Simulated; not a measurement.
# The cost of calculations on CH3BMgSi

CH3BMgSi has 7 atoms, and is taken here as neutral and with spin multiplicity 1. A run at the r²SCAN-D4/def2-SVP level (79 basis functions) took 5.1 s, on 1 thread of an Intel Xeon at 2.5 GHz (Skylake/Cascade Lake).

Neighbour distances include: Si–C 1.74 Å, Mg–B 2.14 Å, B–C 1.39 Å, Si–H 1.47 Å. Single points, computed with an electronic-structure code. Each one ran with 1 thread of an Intel Xeon at 2.5 GHz (Skylake/Cascade Lake).
- r²SCAN-D4 (def2-SVP, 79 functions; no search from other starts): 5.1 s; energy −553.89648 hartree
- HF (STO-3G, 31 functions): 0.66 s; energy −545.99365 hartree

No cost ratio is given, since the runs differ in settings.

The r²SCAN-D4/def2-SVP run was launched with `dft run input.yaml --threads 1 --pin off --max-ram 2610MiB --events-out events.jsonl --progress --plain --runs-dir runs`.

Times are wall-clock times, each measured once on a host shared with other jobs, which makes it rough. The program was a development build of December 2026, and later builds may differ in speed. Unless noted, its times include a search for a lower state from other starts. Results belong to these settings; their convergence is not shown here.
